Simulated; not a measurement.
# What r²SCAN and PBE0 cost for CH3AlMgO

CH3AlMgO (SMILES [CH3][Mg][O][Al]) has 7 atoms, and is taken here as neutral and with spin multiplicity 3, which need not be its ground state. A run at the PBE0/def2-TZVPD level (182 basis functions) finished in 4.2 min, on 1 thread of an Arm Neoverse V1. Every run below took under five minutes.

Neighbour distances: Al–O 1.61 Å, Mg–O 1.85 Å, Mg–C 2.34 Å, C–H 1.08 Å. Single points, run with an electronic-structure code. Settings: unrestricted. Each run used 1 thread of an Arm Neoverse V1.

| Method | Basis | Energy (hartree) | Wall time | Notes |
| --- | --- | --- | --- | --- |
| r²SCAN-D4 | def2-SVP (79 functions) | −557.24942 | 29 s | no search from other starts |
| HF | STO-3G (31 functions) | −548.93287 | 4.2 s |  |

No cost ratio is given, since the runs differ in settings.

Another geometry was used too. Neighbour distances: Al–O 1.69 Å, Mg–O 1.82 Å, Mg–C 2.08 Å, C–H 1.10 Å. Single point, run with an electronic-structure code. Settings: def2-TZVPD (182 functions); unrestricted. PBE0 took 4.2 min on 1 thread of an Arm Neoverse V1. Result: energy −557.32136 hartree.

The PBE0/def2-TZVPD run was launched with `dft run input.yaml --threads 1 --pin off --max-ram 2610MiB --events-out events.jsonl --progress --plain --runs-dir runs`.

Each time is the wall time of a single run on a host shared with other jobs, which makes it rough. The times of the program are those of a development build of December 2026. Unless noted, its times include a search for a lower state from other starts. Results belong to these settings; their convergence is not shown here.
